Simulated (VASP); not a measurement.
# InBiSe4: results and run times by method

The system is a crystal of composition InBiSe4. A run at the r²SCAN level (6 atoms, 8×8×8 k mesh) needed 39 min in VASP, with 1 MPI rank on an Intel Xeon.

Cell: 6 atoms, space group I-4, edges of 6.981 Å, angles of 129.5°, 129.5° and 74.2°, 32.90 Å³ per atom. Single points with forces and stress, run with VASP 6.6.1. Settings: an 8×8×8 k mesh; no spin polarisation. Hardware for each run: 1 MPI rank on an Intel Xeon.

| Method | Basis | Gap (eV) | Pressure (GPa) | Largest force (eV/Å) | Wall time | Notes |
| --- | --- | --- | --- | --- | --- | --- |
| PBE | PAW (Bi_d, In_d, Se), 500 eV | 0.19 | 0.0 | 0.010 | 10 min |  |
| r²SCAN | PAW (Bi_d, In_d, Se), 550 eV | 0.32 | −1.5 | 0.292 | 39 min | also fields on a grid |

No cost ratio is given, since the runs differ in settings. The time of r²SCAN includes a first step with PBE, which took 8.8 min.

Each step of the r²SCAN run was launched with `mpirun -np 1 vasp_std > vasp.out`.

Times are wall-clock times, each measured once on a shared host, where other jobs can slow it. Gaps are read on the k mesh, which can miss the band edges. The results hold for the settings shown, and need not be converged.
